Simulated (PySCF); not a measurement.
# The cost of calculations on C6H6BNO2

C6H6BNO2 (SMILES CC(=O)c1bncc(O)c1) has 16 atoms, and is taken here as neutral and with spin multiplicity 1. A run at the HSE06/def2-SVP level (170 basis functions) needed 11 s in PySCF, on 1 thread of an Intel Xeon 6975P-C (Granite Rapids).

Neighbour distances include: C–O 1.21 to 1.37 Å, C–N 1.33 Å, C–C 1.39 to 1.52 Å, B–N 1.34 Å. NMR calculation, computed with PySCF 2.14.0 (with in-house routines). Settings: pcSseg-1 (200 functions); density fitting; continuum solvent, water. B97-2 took 27 s on 1 thread of an Intel Xeon 6975P-C (Granite Rapids). Result: mean C shielding 53.8 ppm, mean H shielding 26.90 ppm, HOMO–LUMO gap 4.17 eV.

The geometry is the same as above. Single point, computed with PySCF 2.14.0 (with in-house routines). Settings: def2-SVP (170 functions); density fitting; continuum solvent, water. HSE06 took 11 s on 1 thread of an Intel Xeon 6975P-C (Granite Rapids). Result: energy −461.45103 hartree, HOMO–LUMO gap 3.68 eV, dipole 5.60 D.

Times are wall-clock times, each measured once on a shared host, where other jobs can slow it. Results belong to these settings; their convergence is not shown here.
